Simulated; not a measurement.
# As3P: results and run times by method

As3P has 4 atoms, and is taken here as neutral and with spin multiplicity 3, which need not be its ground state. A run at the PBE0-D4/def2-TZVP level (181 basis functions) needed 21 s, on 4 threads of an Arm Neoverse V2.

Neighbour distances: As–As 2.43 Å, As–P 2.34 Å. Single points, computed with an electronic-structure code. Settings: def2-TZVP (181 functions); unrestricted; no search from other starts. Each one ran with 4 threads of an Arm Neoverse V2.

| Method | Energy (hartree) | Wall time | Notes |
| --- | --- | --- | --- |
| PBE-D4 | −7047.81397 | 9.5 s | started from an earlier run |
| r²SCAN-D4 | −7048.90552 | 27 s | started from an earlier run |
| PBE0-D4 | −7048.02165 | 21 s |  |

No ratio to PBE-D4 is drawn for r²SCAN-D4 or PBE0-D4, because of different settings or a start from an earlier run.

The PBE0-D4 run was launched with `dft run in.yaml --threads 4 --pin off --events-out ev --progress --plain --max-ram 3916MiB`.

Times are wall-clock times, each measured once on a host shared with other jobs, which makes it rough. The times of the program are those of a development build of December 2026. Results belong to these settings; their convergence is not shown here.
